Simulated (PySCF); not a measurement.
# How long does PBE0 take for C4H7OS?

C4H7OS (SMILES C=C([S-])COC) has 13 atoms, and is taken here with a charge of −1 and with spin multiplicity 1. An NMR calculation at the PBE0/pcSseg-1 level (144 basis functions) took 13 s in PySCF, on 1 thread of an Arm Neoverse V1.

Neighbour distances: C–S 1.71 Å, C–O 1.40 to 1.43 Å, C–C 1.34 to 1.52 Å, C–H 1.08 to 1.10 Å. NMR calculations, run with PySCF 2.14.0 (with in-house routines). Settings: density fitting. Each one ran with 1 thread of an Arm Neoverse V1.

| Method | Basis | Mean C shielding (ppm) | Mean H shielding (ppm) | HOMO–LUMO gap (eV) | Wall time | Notes |
| --- | --- | --- | --- | --- | --- | --- |
| B3LYP | cc-pVDZ (123 functions) | 97.7 | 28.01 | 4.84 | 6.6 s |  |
| PBE0 | pcSseg-1 (144 functions) | 84.6 | 27.80 | 5.14 | 13 s | also field gradients |
| X3LYP | MINI (41 functions) | 135.6 | 28.09 | 4.89 | 2.8 s |  |

No ratio to B3LYP/cc-pVDZ is drawn for PBE0/pcSseg-1 or X3LYP/MINI, since the runs differ in settings.

Each time is the wall time of a single run on a shared host, where other jobs can slow it. Results belong to these settings; their convergence is not shown here.
